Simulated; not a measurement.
The cost of calculations on La2H4O5

La2H4O5 has 11 atoms, and is taken here as neutral and with spin multiplicity 1. A run at the CCSD(T)/def2-SVP level (154 basis functions) finished in 1.8 min, on 4 threads of an Arm Neoverse V2, building on an earlier run. Every run below took under five minutes.

Neighbour distances include: La–La 3.79 Å, La–O 2.29 to 3.19 Å, O–O 1.38 to 1.46 Å, La–H 2.14 to 2.15 Å. Single points, run with an electronic-structure code. Settings: no search from other starts; core potential; started from an earlier run. Hardware for each run: 4 threads of an Arm Neoverse V2.

Method     Basis                      Energy (hartree)  Correlation energy (hartree)  HOMO–LUMO gap (eV)  Wall time  Notes
LDA        def2-TZVP (259 functions)  −438.95825        –                             2.16                2.8 s
BLYP-D4    def2-TZVP (259 functions)  −441.69367        –                             2.26                5.5 s
r²SCAN-D4  def2-TZVP (259 functions)  −441.62124        –                             2.96                11 s
PBE0-D4    def2-TZVP (259 functions)  −441.35703        –                             4.26                7.0 s
CCSD(T)    def2-SVP (154 functions)   −439.88386        −1.38104                      –                   1.8 min    5 frozen orbitals

No ratio to LDA/def2-TZVP is drawn for r²SCAN-D4/def2-TZVP, PBE0-D4/def2-TZVP or CCSD(T)/def2-SVP, because of different settings or a start from an earlier run.

The CCSD(T)/def2-SVP run was launched with:
    dft run in.yaml --threads 4 --pin off --events-out ev --progress --plain --max-ram 4787MiB

Each time is the wall time of a single run on a shared host, where other jobs can slow it. The times of the program are those of a development build of December 2026. Results belong to these settings; their convergence is not shown here.
